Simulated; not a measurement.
What PBE and CCSDT(Q) cost for MoHO

MoHO has 3 atoms, and is taken here with a charge of +1 and with spin multiplicity 3, which need not be its ground state. A run at the CCSDT(Q)/def2-TZVPP level (101 basis functions) finished in 72 s, on one NVIDIA H100 GPU and 2 threads of an AMD EPYC 7R13 (Zen 3). Every run below took under five minutes.

Neighbour distances: Mo–O 1.66 Å, Mo–H 1.74 Å. Single points, run with an electronic-structure code. Settings: core potential.

Method    Basis                       Energy (hartree)  Correlation energy (hartree)  Wall time  Hardware                                            Notes
PBE       def2-TZVPP (101 functions)  −143.67973        –                             11 s       1 × NVIDIA H100 + 2 threads, AMD EPYC 7R13 (Zen 3)  unrestricted
B97M-V    def2-TZVPP (101 functions)  −143.70282        –                             11 s       1 × NVIDIA H100 + 2 threads, AMD EPYC 7R13 (Zen 3)  unrestricted
r²SCAN    def2-TZVPP (101 functions)  −143.72289        –                             6.5 s      1 × NVIDIA H100 + 2 threads, AMD EPYC 7R13 (Zen 3)  unrestricted
HF        def2-TZVPP (101 functions)  −142.70652        –                             10 s       1 thread, AMD EPYC 7R13 (Zen 3)                     unrestricted
B3LYP     def2-TZVPP (101 functions)  −143.74291        –                             11 s       1 × NVIDIA H100 + 2 threads, AMD EPYC 7R13 (Zen 3)  unrestricted
PBE0      def2-TZVPP (101 functions)  −143.62490        –                             6.5 s      1 × NVIDIA H100 + 2 threads, AMD EPYC 7R13 (Zen 3)  unrestricted
ωB97M-V   def2-TZVPP (101 functions)  −143.59834        –                             11 s       1 × NVIDIA H100 + 2 threads, AMD EPYC 7R13 (Zen 3)  unrestricted
B2PLYP    def2-TZVPP (101 functions)  −143.50750        –                             16 s       1 × NVIDIA H100 + 2 threads, AMD EPYC 7R13 (Zen 3)  5 frozen orbitals; unrestricted
MP2       def2-SVP (50 functions)     −143.03196        −0.45065                      3.2 s      1 thread, Arm Neoverse V1                           no frozen orbitals; unrestricted; also forces
RPA@PBE   def2-TZVPP (101 functions)  −143.31375        −0.66447                      19 s       1 × NVIDIA H100 + 2 threads, AMD EPYC 7R13 (Zen 3)  5 frozen orbitals; unrestricted
CCSD(T)   def2-TZVPP (101 functions)  −143.13943        −0.45582                      16 s       1 × NVIDIA H100 + 2 threads, AMD EPYC 7R13 (Zen 3)  5 frozen orbitals; restricted open-shell
CCSDT(Q)  def2-TZVPP (101 functions)  −143.13802        −0.45441                      72 s       1 × NVIDIA H100 + 2 threads, AMD EPYC 7R13 (Zen 3)  5 frozen orbitals; restricted open-shell

No ratio to PBE/def2-TZVPP is drawn for the higher levels, because of different hardware or settings or searches for a lower state. ⟨S²⟩ of the unrestricted determinant reaches 2.62, against 2.00 for a pure spin state. CCSDT(Q)/def2-TZVPP lies 1.41 millihartree above CCSD(T)/def2-TZVPP. The T1 diagnostic reaches 0.053, so coupled cluster is less dependable here than usual.

The CCSDT(Q)/def2-TZVPP run was launched with:
    dft run in.yaml --threads 2 --pin off --events-out ev --progress --plain --max-ram 24576MiB --backend cuda --devices 0, --max-vram 18GiB

Times are wall-clock times, each measured once on a host shared with other jobs, which makes it rough. Other jobs may have used the GPU too. The times of the program are those of a development build of December 2026. Unless noted, its times include a search for a lower state from other starts. Results belong to these settings; their convergence is not shown here.
